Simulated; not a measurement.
The cost of calculations on CuInBGeH2F

CuInBGeH2F has 7 atoms, and is taken here as neutral and with spin multiplicity 1. A run at the r²SCAN-D4/def2-SVP level (127 basis functions) finished in 2.1 s, on 2 threads of an Intel Xeon 6975P-C (Granite Rapids). Every run below took under ten seconds.

Neighbour distances include: Cu–In 2.90 Å, In–F 2.38 Å, Ge–F 2.14 Å, B–Ge 2.01 Å. Single points, computed with an electronic-structure code. Each run used 2 threads of an Intel Xeon 6975P-C (Granite Rapids).

Method     Basis                     Energy (hartree)  HOMO–LUMO gap (eV)  Wall time  Notes
r²SCAN-D4  def2-SVP (127 functions)  −4032.94012       1.47                2.1 s      no search from other starts; core potential
HF         STO-3G (75 functions)     −9478.41405       –                   7.5 s

No cost ratio is given, since the runs differ in settings.

The r²SCAN-D4/def2-SVP run was launched with:
    dft run input.yaml --threads 2 --pin off --max-ram 4350MiB --events-out events.jsonl --progress --plain --runs-dir runs

Times are wall-clock times, each measured once on a shared host, where other jobs can slow it. The times of the program are those of a development build of December 2026. Unless noted, its times include a search for a lower state from other starts. The results hold for the settings shown, and need not be converged.
